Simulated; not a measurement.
BH3Cl at 14 levels of theory: results, times and hardware

BH3Cl has 5 atoms, and is taken here as neutral and with spin multiplicity 2. A run at the CCSDT(Q)/cc-pVDZ level (47 basis functions) needed 43 s, on 1 thread of an Intel Xeon Platinum 8375C (Ice Lake). Every run below took under a minute.

Neighbour distances: B–H 1.19 to 1.36 Å. No bond of normal length joins Cl and BH3, which come within 1.75 Å. The geometry need not be a minimum. Single points, computed with an electronic-structure code. Hardware for each run: 1 thread of an Intel Xeon Platinum 8375C (Ice Lake).

Method         Basis                   Energy (hartree)  Correlation energy (hartree)  Wall time  Notes
PBE            cc-pVDZ (47 functions)  −486.50496        –                             2.8 s      unrestricted
revPBE         cc-pVDZ (47 functions)  −486.65876        –                             2.6 s      unrestricted
r²SCAN         cc-pVDZ (47 functions)  −486.69509        –                             7.5 s      unrestricted
HF             cc-pVDZ (47 functions)  −485.83993        –                             2.7 s      unrestricted
B3LYP          cc-pVDZ (47 functions)  −486.77367        –                             1.3 s      unrestricted
PBE0           cc-pVDZ (47 functions)  −486.55327        –                             1.4 s      unrestricted
ωB97M-V        cc-pVDZ (47 functions)  −486.68786        –                             4.4 s      unrestricted
B2PLYP         cc-pVDZ (47 functions)  −486.56107        –                             2.0 s      6 frozen orbitals; unrestricted
MP2            cc-pVDZ (47 functions)  −486.06428        −0.23191                      1.5 s      no frozen orbitals; restricted open-shell; density fitting
RPA@PBE        cc-pVDZ (47 functions)  −486.23598        −0.41638                      4.2 s      6 frozen orbitals; unrestricted
MRCISD+Q(3,3)  cc-pVDZ (47 functions)  −486.09899        –                             1.8 s      frozen core; restricted open-shell
CCSD(T)        cc-pVDZ (47 functions)  −486.09941        −0.25947                      4.4 s      6 frozen orbitals; unrestricted
CCSDT          6-31G (28 functions)    −485.91038        −0.11531                      18 s       6 frozen orbitals; unrestricted; no search from other starts; also forces
CCSDT(Q)       cc-pVDZ (47 functions)  −486.10051        −0.26057                      43 s       6 frozen orbitals; unrestricted

No ratio to PBE/cc-pVDZ is drawn for the higher levels, because of different settings or searches for a lower state. CCSDT(Q)/cc-pVDZ lies 1.10 millihartree below CCSD(T)/cc-pVDZ.

The CCSDT(Q)/cc-pVDZ run was launched with:
    dft run in.yaml --threads 1 --pin off --events-out ev --progress --plain --max-ram 2393MiB

Each time is the wall time of a single run on a shared host, where other jobs can slow it. The program was a development build of December 2026, and later builds may differ in speed. Unless noted, its times include a search for a lower state from other starts. The results hold for the settings shown, and need not be converged.
